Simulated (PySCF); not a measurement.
# Timings for CH3CeN2: BLYP, ωB97X and more

CH3CeN2 has 7 atoms, and is taken here with a charge of +2 and with spin multiplicity 1. A run at the ωB97X level (90 basis functions) needed 5.1 s in PySCF, on 2 threads of an Arm Neoverse V1, building on an earlier run.

Neighbour distances include: Ce–N 2.28 Å, Ce–C 2.71 Å, C–N 1.34 Å, N–H 1.02 Å. Single points with forces, run with PySCF 2.14.0. Settings: Ce lcecp-1-SVP with ECP47, N def2-SVP, C def2-SVP, H def2-SVP (90 functions); density fitting; one f electron in the core, outside the multiplicity; started from an earlier run. Hardware for each run: 2 threads of an Arm Neoverse V1.

| Method | Energy (hartree) | HOMO–LUMO gap (eV) | Wall time |
| --- | --- | --- | --- |
| BLYP | −180.89988 | 3.04 | 4.8 s |
| r²SCAN | −180.90593 | 3.71 | 6.2 s |
| HF | −179.70182 | 10.47 | 2.2 s |
| ωB97X | −180.93361 | 9.47 | 5.1 s |

No ratio to BLYP is drawn for r²SCAN or ωB97X, because of a start from an earlier run.

The ωB97X run was launched with `OMP_NUM_THREADS=2 python run.py`.

Times are wall-clock times, each measured once on a shared host, where other jobs can slow it. The results hold for the settings shown, and need not be converged.
